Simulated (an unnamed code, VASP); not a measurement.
# ZrNBr: results and run times by method

The system is a crystal of composition ZrNBr. A relaxation of cell and atoms at the r²SCAN+rVV10 level (6 atoms, 6×6×4 k mesh) took 25 min in VASP, with 1 MPI rank on an Intel Xeon.

Starting cell: 6 atoms, space group P6_3/mmc, edges of 4.125, 4.125 and 6.017 Å, angles of 90°, 90° and 120°, 14.78 Å³ per atom. Relaxation of cell and atoms, run with VASP 6.6.1. Settings: plane waves to 660 eV with PAW (Br, N, Zr_sv); a 6×6×4 k mesh; no spin polarisation. r²SCAN+rVV10 took 25 min with 1 MPI rank on an Intel Xeon. Result: relaxed volume 15.15 Å³/atom, no gap.

The time of r²SCAN+rVV10 includes a first relaxation with PBE, which took 3.8 min.

Starting cell: 6 atoms, space group P6_3/mmc, edges of 3.882, 3.882 and 8.993 Å, angles of 90°, 90° and 120°, 19.56 Å³ per atom. Relaxation of cell and atoms, run with the unnamed code. Further output: fields on a grid. Settings: plane waves to 420 eV with PAW; a 6×6×2 k mesh; no spin polarisation; PBEsol. Result: relaxed volume 14.78 Å³/atom, no gap.

Each step of the r²SCAN+rVV10 run was launched with `mpirun -np 1 vasp_std > vasp.out`.

Each time is the wall time of a single run on a shared host, where other jobs can slow it. The unnamed code was a development build of December 2026. The results hold for the settings shown, and need not be converged.
